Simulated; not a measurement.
# AlSi2H6O2F: results and run times by method

AlSi2H6O2F has 12 atoms, and is taken here with a charge of +1 and with spin multiplicity 2. A run at the PBE-QIDH/6-31++G** level (156 basis functions) finished in 1.7 min, on 4 threads of an Intel Xeon Platinum 8259CL (Cascade Lake).

Neighbour distances: Al–F 1.72 Å, Si–O 1.71 Å, Al–O 1.75 Å, Si–H 1.56 Å. The geometry need not be a minimum. Single point, run with an electronic-structure code. Settings: def2-SVPD (189 functions); unrestricted. ωB97 took 52 s on 4 threads of an Intel Xeon Platinum 8259CL (Cascade Lake). Result: energy −1074.64905 hartree.

Another geometry was used too. Neighbour distances: Al–F 1.74 Å, Si–O 1.61 to 1.64 Å, Al–O 1.71 to 1.72 Å, Si–H 1.33 to 1.63 Å. The geometry need not be a minimum. Single point with forces, computed with an electronic-structure code. Settings: 6-31++G** (156 functions); unrestricted. PBE-QIDH (18 frozen orbitals) took 1.7 min on 4 threads of an Intel Xeon Platinum 8259CL (Cascade Lake). Result: energy −1074.09810 hartree.

The PBE-QIDH/6-31++G** run was launched with `dft run in.yaml --threads 4 --pin off --events-out ev --progress --plain --max-ram 11315MiB`.

Each time is the wall time of a single run on a shared host, where other jobs can slow it. The times of the program are those of a development build of December 2026. Unless noted, its times include a search for a lower state from other starts. The results hold for the settings shown, and need not be converged.
